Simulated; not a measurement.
# C4H6ClFGe at 2 levels of theory: results, times and hardware

C4H6ClFGe (SMILES C=C1[CH2][GeH]([Cl])[CH]1F) has 13 atoms, and is taken here as neutral and with spin multiplicity 1. A run at the r²SCAN-D4/def2-SVP level (150 basis functions) took 2.3 s, on 4 threads of an Arm Neoverse V1. Every run below took under ten seconds.

Neighbour distances include: Ge–Cl 2.10 Å, Ge–C 2.02 to 2.04 Å, C–F 1.37 Å, C–C 1.32 to 1.51 Å. Single points, computed with an electronic-structure code. Each run used 4 threads of an Arm Neoverse V1.

| Method | Basis | Energy (hartree) | Wall time | Notes |
| --- | --- | --- | --- | --- |
| r²SCAN-D4 | def2-SVP (150 functions) | −2792.29989 | 2.3 s | no search from other starts |
| HF | STO-3G (58 functions) | −2757.50187 | 0.28 s |  |

No ratio is drawn from the two times, since the runs differ in settings.

The r²SCAN-D4/def2-SVP run was launched with `dft run input.yaml --threads 4 --pin off --max-ram 7830MiB --events-out events.jsonl --progress --plain --runs-dir runs`.

Times are wall-clock times, each measured once on a host shared with other jobs, which makes it rough. The program was a development build of December 2026, and later builds may differ in speed. Unless noted, its times include a search for a lower state from other starts. Results belong to these settings; their convergence is not shown here.
